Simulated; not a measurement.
# Timings for RbAuTe: PBE and r²SCAN

The system is a crystal of composition RbAuTe. A relaxation of cell and atoms at the r²SCAN level (6 atoms, 6×6×4 k mesh) needed 6.2 min, on 1 thread of an Arm Neoverse V1. Every run below took under ten minutes.

Starting cell: 6 atoms, space group Pmma, edges of 5.981, 5.138 and 7.267 Å, angles of 90°, 37.22 Å³ per atom. Relaxations of cell and atoms, computed with an electronic-structure code. Settings: a 6×6×4 k mesh; no spin polarisation. Each run used 1 thread of an Arm Neoverse V1.
- PBE (plane waves to 420 eV with PAW): 2.7 min; relaxed volume 38.66 Å³/atom, gap 1.07 eV
- r²SCAN (plane waves to 500 eV with PAW): 6.2 min; relaxed volume 37.06 Å³/atom, gap 1.28 eV

No cost ratio is given, since the runs differ in settings.

The r²SCAN run was launched with `dft run input.yaml --threads 1 --pin off --max-ram 2560MiB --backend cpu --events-out ev --progress --plain --runs-dir out`.

Times are wall-clock times, each measured once on a shared host, where other jobs can slow it. The program was a development build of December 2026, and later builds may differ in speed. Gaps are read on the k mesh, which can miss the band edges. The results hold for the settings shown, and need not be converged.
